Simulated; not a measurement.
# Ta2In at 2 levels of theory: results, times and hardware

The system is a crystal of composition Ta2In. A relaxation of cell and atoms at the r²SCAN level (3 atoms, 6×6×6 k mesh) needed 21 s, on 1 thread of an Arm Neoverse V1. Every run below took under a minute.

Starting cell: 3 atoms, space group Fm-3m, edges of 4.304 Å, angles of 60°, 18.79 Å³ per atom. Relaxation of cell and atoms, run with an electronic-structure code. Settings: plane waves to 500 eV with PAW; a 6×6×6 k mesh; no spin polarisation. r²SCAN took 21 s on 1 thread of an Arm Neoverse V1. Result: relaxed volume 21.87 Å³/atom, no gap.

Starting cell: 3 atoms, space group Fm-3m, edges of 4.437 Å, angles of 60°, 20.58 Å³ per atom. Relaxation of cell and atoms, run with an electronic-structure code. Settings: plane waves to 420 eV with PAW; a 5×5×5 k mesh; no spin polarisation. PBE took 6.2 s on 1 thread of an Arm Neoverse V1. Result: relaxed volume 22.29 Å³/atom, no gap.

The r²SCAN run was launched with `dft run input.yaml --threads 1 --pin off --max-ram 2560MiB --backend cpu --events-out ev --progress --plain --runs-dir out`.

Times are wall-clock times, each measured once on a shared host, where other jobs can slow it. The program was a development build of December 2026, and later builds may differ in speed. Results belong to these settings; their convergence is not shown here.
